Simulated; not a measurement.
How long does r²SCAN take for Si2NHOF?

Si2NHOF (SMILES N=[Si](F)[Si]=O) has 6 atoms, and is taken here as neutral and with spin multiplicity 2. A run at the r²SCAN-D4/def2-SVP level (83 basis functions) finished in 8.4 s, on 1 thread of an Intel Xeon at 2.5 GHz (Skylake/Cascade Lake). Every run below took under ten seconds.

Neighbour distances include: Si–Si 2.28 Å, Si–F 1.61 Å, Si–O 1.51 Å, Si–N 1.62 Å. Single points, run with an electronic-structure code. Settings: unrestricted. Each run used 1 thread of an Intel Xeon at 2.5 GHz (Skylake/Cascade Lake).

Method     Basis                    Energy (hartree)  Wall time  Notes
r²SCAN-D4  def2-SVP (83 functions)  −808.86820        8.4 s      no search from other starts
HF         STO-3G (34 functions)    −797.28093        9.6 s

No cost ratio is given, since the runs differ in settings. ⟨S²⟩ of the unrestricted determinant reaches 1.47, against 0.75 for a pure spin state.

The r²SCAN-D4/def2-SVP run was launched with:
    dft run input.yaml --threads 1 --pin off --max-ram 2610MiB --events-out events.jsonl --progress --plain --runs-dir runs

Each time is the wall time of a single run on a host shared with other jobs, which makes it rough. The times of the program are those of a development build of December 2026. Unless noted, its times include a search for a lower state from other starts. Results belong to these settings; their convergence is not shown here.
